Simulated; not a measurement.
# Timings for KGaSiHO: PBE0, CCSD(T) and more

KGaSiHO has 5 atoms, and is taken here with a charge of −1 and with spin multiplicity 1. A run at the CCSD(T)/def2-SVPD level (120 basis functions) needed 32 s, on 2 threads of an Arm Neoverse V1. Every run below took under a minute.

Neighbour distances include: Ga–Si 2.57 Å, Ga–O 1.91 Å, K–Si 3.14 Å, K–O 2.48 Å. Single points, run with an electronic-structure code. Hardware for each run: 2 threads of an Arm Neoverse V1.
- MP2 (def2-TZVPPD, 195 functions; 20 frozen orbitals): 21 s; energy −2887.60731 hartree, correlation energy −0.77140 hartree
- CCSD(T) (def2-SVPD, 120 functions; 20 frozen orbitals): 32 s; energy −2886.95127 hartree, correlation energy −0.62886 hartree

No ratio is drawn from the two times, since the runs differ in settings.

Another geometry was used too. Neighbour distances include: Ga–Si 2.70 Å, Ga–O 1.91 Å, K–Si 3.47 Å, K–O 2.55 Å. Single point, run with an electronic-structure code. Settings: def2-TZVPD (182 functions). PBE0 took 11 s on 2 threads of an Arm Neoverse V1. Result: energy −2889.56822 hartree.

The CCSD(T)/def2-SVPD run was launched with `dft run input.yaml --threads 2 --pin off --max-ram 4350MiB --events-out events.jsonl --progress --plain --runs-dir runs`.

Times are wall-clock times, each measured once on a host shared with other jobs, which makes it rough. The times of the program are those of a development build of December 2026. Unless noted, its times include a search for a lower state from other starts. The results hold for the settings shown, and need not be converged.
